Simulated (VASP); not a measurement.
# Timings for RuAgO2: PBEsol and r²SCAN

The system is a crystal of composition RuAgO2. A run at the r²SCAN+U level (4 atoms, 7×7×7 k mesh) needed 14 min in VASP, with 1 MPI rank on an Intel Xeon Platinum 8488C (Sapphire Rapids).

Cell: 4 atoms, space group R-3m, edges of 5.926 Å, angles of 30.4°, 11.84 Å³ per atom. Single points with forces, stress and populations, computed with VASP 6.6.1. Settings: plane waves to 520 eV with PAW (Ag, O, Ru_pv); a 7×7×7 k mesh; spin-polarised.

| Method | Gap (eV) | Pressure (GPa) | Largest force (eV/Å) | Net moment (μB) | Wall time | Hardware | Notes |
| --- | --- | --- | --- | --- | --- | --- | --- |
| PBEsol+U | – | −7.7 | 1.203 | 0.00 | 9.8 min | 1 MPI rank, Intel Xeon Platinum 8259CL (Cascade Lake) | U = 5 eV on Ag, 5 eV on Ru; total moment held |
| r²SCAN+U | 1.52 | −0.7 | 0.868 | 1.00 | 14 min | 1 MPI rank, Intel Xeon Platinum 8488C (Sapphire Rapids) | U = 4 eV on Ag, 4 eV on Ru |

No ratio is drawn from the two times, since the runs differ in hardware and settings. The forces show that the atoms are well away from equilibrium.

The r²SCAN+U run was launched with `mpirun -np 1 vasp_std > vasp.out`.

Each time is the wall time of a single run on a host shared with other jobs, which makes it rough. Gaps are read on the k mesh, which can miss the band edges. The results hold for the settings shown, and need not be converged.
